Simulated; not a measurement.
# How long does CCSD(T) take for C3H10Si?

C3H10Si has 14 atoms, and is taken here with a charge of +1 and with spin multiplicity 2. A run at the CCSD(T)/def2-TZVP level (190 basis functions) needed 3.8 min, on 4 threads of an Intel Xeon at 2.8 GHz, building on an earlier run. Every run below took under five minutes.

Neighbour distances: Si–C 1.90 Å, C–C 1.53 Å, Si–H 1.50 Å, C–H 1.10 to 1.11 Å. Single points, computed with an electronic-structure code. Settings: def2-TZVP (190 functions); unrestricted; no search from other starts; started from an earlier run. Each run used 4 threads of an Intel Xeon at 2.8 GHz.
- PBE-D4: 2.2 s; energy −409.18851 hartree
- r²SCAN-D4: 3.8 s; energy −409.40528 hartree
- PBE0-D4: 3.5 s; energy −409.23682 hartree
- CCSD(T) (8 frozen orbitals): 3.8 min; energy −408.75649 hartree, correlation energy −0.69953 hartree

No ratio to PBE-D4 is drawn for r²SCAN-D4, PBE0-D4 or CCSD(T), because of different settings or a start from an earlier run.

The CCSD(T) run was launched with `dft run in.yaml --threads 4 --pin off --events-out ev --progress --plain --max-ram 3916MiB`.

Times are wall-clock times, each measured once on a shared host, where other jobs can slow it. The times of the program are those of a development build of December 2026. Results belong to these settings; their convergence is not shown here.
